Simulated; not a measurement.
# BSiH6OCl: results and run times by method

BSiH6OCl has 10 atoms, and is taken here as neutral and with spin multiplicity 1. A geometry optimisation at the PBE0/6-31G* level (80 basis functions) needed 99 s, on 1 thread of an Arm Neoverse V1. Every run below took under five minutes.

Neighbour distances at the start include: B–Cl 1.77 Å, Si–O 1.68 Å, B–O 1.37 Å, Si–H 1.48 Å. No bond of normal length joins BSiH4OCl and H2, which come within 2.22 Å. Geometry optimisation, computed with an electronic-structure code. Settings: 6-31G* (80 functions). PBE0 took 99 s on 1 thread of an Arm Neoverse V1. Result: energy −853.02016 hartree, dipole 1.49 D.

Neighbour distances at the start include: B–Cl 1.78 Å, Si–O 1.70 Å, B–O 1.38 Å, Si–H 1.49 to 1.50 Å. No bond of normal length joins BSiH4OCl and H2, which come within 2.21 Å. Geometry optimisation, run with an electronic-structure code. Settings: 6-31G* (80 functions). PBE-D4 took 46 s on 1 thread of an Arm Neoverse V2. Result: energy −852.94578 hartree, dipole 1.44 D.

The PBE0 run was launched with `dft run input.yaml --threads 1 --pin off --max-ram 2048MiB --backend cpu --events-out ev --progress --plain --runs-dir out`.

Times are wall-clock times, each measured once on a host shared with other jobs, which makes it rough. The program was a development build of December 2026, and later builds may differ in speed. Unless noted, its times include a search for a lower state from other starts. Results belong to these settings; their convergence is not shown here.
